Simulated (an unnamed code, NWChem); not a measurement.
How long does CCSD(T) take for CH8AlBSi?

CH8AlBSi (SMILES BC[SiH2][AlH2]) has 12 atoms, and is taken here as neutral and with spin multiplicity 1. A run at the CCSD(T)/3-21G level (60 basis functions) finished in 28 s in NWChem, on 1 thread of an Intel Xeon Platinum 8488C (Sapphire Rapids).

Neighbour distances include: Al–Si 2.45 Å, Si–C 1.92 Å, B–C 1.53 Å, Si–H 1.49 to 1.51 Å. Single points, run with NWChem 7.3.0. Each one ran with 1 thread of an Intel Xeon Platinum 8488C (Sapphire Rapids).

Method   Basis                     Energy (hartree)  Correlation energy (hartree)  Dipole (D)  Wall time  Notes
HF       def2-SVP (104 functions)  −597.80714        –                             1.37        20 s       also forces
PBE0     def2-SVP (104 functions)  −599.10034        –                             –           26 s       also forces
CCSD(T)  3-21G (60 functions)      −595.07883        −0.29616                      –           28 s       12 frozen orbitals

No ratio to HF/def2-SVP is drawn for PBE0/def2-SVP or CCSD(T)/3-21G, since the runs differ in settings.

Another geometry was used too. Neighbour distances include: Al–Si 2.42 Å, Si–C 1.96 Å, B–C 1.53 Å, Si–H 1.48 Å. Single point, run with the unnamed code. Settings: def2-SVP (104 functions); no search from other starts. r²SCAN-D4 result: energy −599.31031 hartree.

The CCSD(T)/3-21G run was launched with:
    nwchem mymol.nw > mymol.out

Times are wall-clock times, each measured once on a host shared with other jobs, which makes it rough. Results belong to these settings; their convergence is not shown here.
